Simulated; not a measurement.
# Timings for LiBSi2H3Br: HF and r²SCAN

LiBSi2H3Br has 8 atoms, and is taken here as neutral and with spin multiplicity 1. A run at the r²SCAN-D4/def2-SVP level (106 basis functions) needed 2.3 s, on 2 threads of an Arm Neoverse V2. Every run below took under ten seconds.

Neighbour distances include: Li–Br 2.32 Å, B–Si 1.81 to 1.85 Å, Li–Si 2.90 Å, Li–B 2.23 Å. Single points, run with an electronic-structure code. Each one ran with 2 threads of an Arm Neoverse V2.
- r²SCAN-D4 (def2-SVP, 106 functions; no search from other starts): 2.3 s; energy −3186.65593 hartree
- HF (STO-3G, 49 functions): 0.26 s; energy −3149.19703 hartree

No cost ratio is given, since the runs differ in settings.

The r²SCAN-D4/def2-SVP run was launched with `dft run input.yaml --threads 2 --pin off --max-ram 4350MiB --events-out events.jsonl --progress --plain --runs-dir runs`.

Times are wall-clock times, each measured once on a shared host, where other jobs can slow it. The program was a development build of December 2026, and later builds may differ in speed. Unless noted, its times include a search for a lower state from other starts. Results belong to these settings; their convergence is not shown here.
